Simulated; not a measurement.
# What PBE and r²SCAN cost for LuAg3O3

The system is a crystal of composition LuAg3O3. A run at the r²SCAN level (7 atoms, 10×8×6 k mesh) needed 2.5 min, on 1 thread of an Intel Xeon Platinum 8488C (Sapphire Rapids). Every run below took under five minutes.

Cell: 7 atoms, space group Pm, edges of 3.480, 4.478 and 6.915 Å, angles of 90°, 102.1° and 90°, 15.05 Å³ per atom. Single points with forces and stress, run with an electronic-structure code. Settings: no spin polarisation. Each run used 1 thread of an Intel Xeon Platinum 8488C (Sapphire Rapids).

| Method | Basis | k mesh | Gap (eV) | Pressure (GPa) | Largest force (eV/Å) | Wall time |
| --- | --- | --- | --- | --- | --- | --- |
| PBE | PAW, 420 eV | 6×6×4 | none | 0.0 | 0.019 | 26 s |
| r²SCAN | PAW, 500 eV | 10×8×6 | 0.17 | −3.8 | 0.130 | 2.5 min |

No ratio is drawn from the two times, since the runs differ in settings.

The r²SCAN run was launched with `dft run input.yaml --threads 1 --pin off --max-ram 2560MiB --backend cpu --events-out ev --progress --plain --runs-dir out`.

Each time is the wall time of a single run on a shared host, where other jobs can slow it. The times of the program are those of a development build of December 2026. Gaps are read on the k mesh, which can miss the band edges. Results belong to these settings; their convergence is not shown here.
